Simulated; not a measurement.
# Si4S8: results and run times by method

Si4S8 has 12 atoms, and is taken here as neutral and with spin multiplicity 3, which need not be its ground state. A run at the PBE0-D4/def2-SVP level (216 basis functions) needed 54 s, on 4 threads of an Arm Neoverse V1. Every run below took under a minute.

Neighbour distances: Si–S 1.94 to 2.44 Å. Single points, run with an electronic-structure code. Settings: def2-SVP (216 functions); unrestricted; no search from other starts. Hardware for each run: 4 threads of an Arm Neoverse V1.

| Method | Energy (hartree) | Wall time | Notes |
| --- | --- | --- | --- |
| PBE-D4 | −4340.54586 | 22 s | started from an earlier run |
| BHLYP-D4 | −4342.42953 | 46 s | started from an earlier run |
| PBE0-D4 | −4340.87658 | 54 s |  |

No ratio to PBE-D4 is drawn for BHLYP-D4 or PBE0-D4, because of different settings or a start from an earlier run.

The PBE0-D4 run was launched with `dft run in.yaml --threads 4 --pin off --events-out ev --progress --plain --max-ram 6963MiB`.

Times are wall-clock times, each measured once on a host shared with other jobs, which makes it rough. The times of the program are those of a development build of December 2026. Results belong to these settings; their convergence is not shown here.
